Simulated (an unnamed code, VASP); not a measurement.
# K3ScBr6 at 2 levels of theory: results, times and hardware

The system is a periodic cell of composition K3ScBr6. A relaxation of cell and atoms at the r²SCAN+rVV10 level (10 atoms, 6×4×4 k mesh) took 7.1 min in the unnamed code, on 4 threads of an Arm Neoverse V1.

Starting cell: 10 atoms, edges of 4.140, 8.425 and 10.566 Å, angles of 91.5°, 112.9° and 104°, 32.65 Å³ per atom. Relaxation of cell and atoms, run with the unnamed code. Further output: fields on a grid. Settings: plane waves to 500 eV with PAW; a 6×4×4 k mesh; no spin polarisation. r²SCAN+rVV10 took 7.1 min on 4 threads of an Arm Neoverse V1. Result: relaxed volume 32.20 Å³/atom, gap 1.95 eV.

The cell is the same as at the start above. Single point with forces, stress and fields on a grid, computed with VASP 6.6.1. Settings: plane waves to 500 eV with PAW (Br, K_sv, Sc_sv); a 4×4×2 k mesh; no spin polarisation; PBEsol with 1 MPI rank on an Intel Xeon Platinum 8481C (Sapphire Rapids). Result: gap 1.80 eV, pressure 0.1 GPa, largest force 0.014 eV/Å.

The r²SCAN+rVV10 run was launched with `dft run input.yaml --threads 4 --pin off --max-ram 4608MiB --backend cpu --events-out ev --progress --plain --runs-dir out`.

Times are wall-clock times, each measured once on a host shared with other jobs, which makes it rough. The unnamed code was a development build of December 2026, and later builds may differ in speed. Gaps are read on the k mesh, which can miss the band edges. The results hold for the settings shown, and need not be converged.
